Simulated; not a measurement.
# Timings for CH4Al2B: r²SCAN, CCSD(T) and more

CH4Al2B has 8 atoms, and is taken here as neutral and with spin multiplicity 2. A run at the CCSD(T)/def2-SVP level (84 basis functions) needed 7.8 s, on 2 threads of an Intel Xeon Platinum 8259CL (Cascade Lake). Every run below took under a minute.

Neighbour distances include: Al–Al 2.70 Å, Al–C 2.00 to 2.09 Å, Al–B 2.12 Å, B–C 1.44 Å. Single points, run with an electronic-structure code. Settings: unrestricted. Each run used 2 threads of an Intel Xeon Platinum 8259CL (Cascade Lake).

| Method | Basis | Energy (hartree) | Correlation energy (hartree) | Wall time | Notes |
| --- | --- | --- | --- | --- | --- |
| MP2 | def2-TZVPP (202 functions) | −549.06265 | −0.39994 | 18 s | 12 frozen orbitals |
| CCSD(T) | def2-SVP (84 functions) | −548.81515 | −0.39487 | 7.8 s | 12 frozen orbitals |

No cost ratio is given, since the runs differ in settings. ⟨S²⟩ of the unrestricted determinant reaches 0.90, against 0.75 for a pure spin state.

Another geometry was used too. Neighbour distances include: Al–Al 2.64 Å, Al–C 1.99 to 2.29 Å, Al–B 2.07 Å, B–C 1.47 Å. Single point, run with an electronic-structure code. Settings: def2-SVP (84 functions); unrestricted; no search from other starts. r²SCAN-D4 took 3.3 s on 2 threads of an Intel Xeon Platinum 8259CL (Cascade Lake). Result: energy −549.81833 hartree.

The CCSD(T)/def2-SVP run was launched with `dft run input.yaml --threads 2 --pin off --max-ram 4350MiB --events-out events.jsonl --progress --plain --runs-dir runs`.

Times are wall-clock times, each measured once on a host shared with other jobs, which makes it rough. The times of the program are those of a development build of December 2026. Unless noted, its times include a search for a lower state from other starts. The results hold for the settings shown, and need not be converged.
